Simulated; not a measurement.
# What r²SCAN and CCSD(T) cost for C5H3Cl3

C5H3Cl3 (SMILES C#CC=CC(Cl)(Cl)Cl) has 11 atoms, and is taken here as neutral and with spin multiplicity 1. A run at the CCSD(T)/def2-SVP level (139 basis functions) took 26 s, on 4 threads of an Arm Neoverse V1. Every run below took under a minute.

Neighbour distances: C–Cl 1.77 to 1.79 Å, C–C 1.21 to 1.49 Å, C–H 1.07 to 1.10 Å. Single points, run with an electronic-structure code. Hardware for each run: 4 threads of an Arm Neoverse V1.

| Method | Basis | Energy (hartree) | Correlation energy (hartree) | Wall time | Notes |
| --- | --- | --- | --- | --- | --- |
| MP2 | def2-TZVPP (323 functions) | −1570.93109 | −1.35261 | 12 s | 20 frozen orbitals |
| CCSD(T) | def2-SVP (139 functions) | −1570.04101 | −1.15401 | 26 s | 20 frozen orbitals |

No ratio is drawn from the two times, since the runs differ in settings.

Another geometry was used too. Neighbour distances: C–Cl 1.77 to 1.79 Å, C–C 1.20 to 1.48 Å, C–H 1.05 to 1.08 Å. Single point, computed with an electronic-structure code. Settings: def2-SVP (139 functions); no search from other starts. r²SCAN-D4 took 2.2 s on 4 threads of an Arm Neoverse V1. Result: energy −1572.05554 hartree.

The CCSD(T)/def2-SVP run was launched with `dft run input.yaml --threads 4 --pin off --max-ram 7830MiB --events-out events.jsonl --progress --plain --runs-dir runs`.

Times are wall-clock times, each measured once on a shared host, where other jobs can slow it. The times of the program are those of a development build of December 2026. Unless noted, its times include a search for a lower state from other starts. Results belong to these settings; their convergence is not shown here.
